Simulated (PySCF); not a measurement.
# The cost of calculations on C5H11BP

C5H11BP (SMILES C#C[B-](C)(P)CC) has 18 atoms, and is taken here with a charge of −1 and with spin multiplicity 1. A run at the PBE0/def2-SVP level (157 basis functions) needed 8.2 s in PySCF, on 1 thread of an Intel Xeon 6975P-C (Granite Rapids). Every run below took under a minute.

Neighbour distances include: B–P 2.05 Å, C–C 1.20 to 1.53 Å, B–C 1.56 to 1.65 Å, P–H 1.39 Å. Single point, run with PySCF 2.14.0 (with in-house routines). Settings: def2-SVP (157 functions); density fitting; continuum solvent, methanol. PBE0 took 8.2 s on 1 thread of an Intel Xeon 6975P-C (Granite Rapids). Result: energy −562.75250 hartree, HOMO–LUMO gap 7.24 eV.

The geometry is the same as above. NMR calculation, run with PySCF 2.14.0 (with in-house routines). Settings: pcSseg-1 (181 functions); density fitting; continuum solvent, methanol. KT3 took 15 s on 1 thread of an Intel Xeon 6975P-C (Granite Rapids). Result: mean C shielding 137.7 ppm, mean H shielding 31.15 ppm, HOMO–LUMO gap 5.20 eV.

Times are wall-clock times, each measured once on a shared host, where other jobs can slow it. The results hold for the settings shown, and need not be converged.
